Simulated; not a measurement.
Mg2H at 14 levels of theory: results, times and hardware

Mg2H has 3 atoms, and is taken here as neutral and with spin multiplicity 4, which need not be its ground state. A run at the full CI/aug-cc-pVDZ level (63 basis functions) took 7.8 min, on 1 thread of an Arm Neoverse V2.

Neighbour distances: Mg–Mg 2.84 Å, Mg–H 1.85 Å. The geometry need not be a minimum. Single points, run with an electronic-structure code.

Method          Basis                       Energy (hartree)  Correlation energy (hartree)  Wall time  Hardware                   Notes
BLYP            aug-cc-pVDZ (63 functions)  −400.64343        –                             12 s       1 thread, Arm Neoverse V2  unrestricted
PBE             aug-cc-pVDZ (63 functions)  −400.39331        –                             7.5 s      1 thread, Arm Neoverse V2  unrestricted
r²SCAN          aug-cc-pVDZ (63 functions)  −400.59553        –                             21 s       1 thread, Arm Neoverse V2  unrestricted
HF              aug-cc-pVDZ (63 functions)  −399.72950        –                             1.4 s      1 thread, Arm Neoverse V2  unrestricted
B3LYP           aug-cc-pVDZ (63 functions)  −400.68020        –                             20 s       1 thread, Arm Neoverse V2  unrestricted
PBE0            aug-cc-pVDZ (63 functions)  −400.43386        –                             12 s       1 thread, Arm Neoverse V2  unrestricted
ωB97M-V         aug-cc-pVDZ (63 functions)  −400.59853        –                             24 s       1 thread, Arm Neoverse V2  unrestricted
B2PLYP          aug-cc-pVDZ (63 functions)  −400.40515        –                             16 s       1 thread, Arm Neoverse V2  10 frozen orbitals; unrestricted
RPA@PBE         aug-cc-pVDZ (63 functions)  −399.84608        −0.13783                      11 s       1 thread, Arm Neoverse V2  10 frozen orbitals; unrestricted
SC-NEVPT2(5,5)  aug-cc-pVDZ (63 functions)  −399.76501        –                             4.4 s      1 thread, Arm Neoverse V1  frozen core; restricted open-shell
CCSD            aug-cc-pVDZ (63 functions)  −399.78057        −0.05107                      9.0 s      1 thread, Arm Neoverse V2  10 frozen orbitals; unrestricted
CCSDT(Q)        pcseg-2 (52 functions)      −399.76974        −0.05192                      47 s       1 thread, Arm Neoverse V1  10 frozen orbitals; restricted open-shell; also forces
full CI         aug-cc-pVDZ (63 functions)  −399.78277        –                             7.8 min    1 thread, Arm Neoverse V2  10 frozen orbitals; restricted open-shell

No ratio to PBE/aug-cc-pVDZ is drawn for the higher levels, because of different hardware or settings or searches for a lower state.

Another geometry was used too. No bond of normal length joins Mg, Mg and H, which come within 2.37 Å. The geometry need not be a minimum. Single points, computed with an electronic-structure code. Settings: unrestricted. Each run used 1 thread of an Arm Neoverse V1.

Method  Basis                       Energy (hartree)  Correlation energy (hartree)  Wall time  Notes
PBE     aug-cc-pVDZ (63 functions)  −400.36915        –                             15 s
MP2     def2-SVPD (50 functions)    −399.59429        −0.03480                      0.90 s     10 frozen orbitals; also forces

No ratio is drawn from the two times, since the runs differ in settings.

The full CI/aug-cc-pVDZ run was launched with:
    dft run in.yaml --threads 1 --pin off --events-out ev --progress --plain --max-ram 2393MiB

Each time is the wall time of a single run on a host shared with other jobs, which makes it rough. The program was a development build of December 2026, and later builds may differ in speed. Unless noted, its times include a search for a lower state from other starts. Results belong to these settings; their convergence is not shown here.
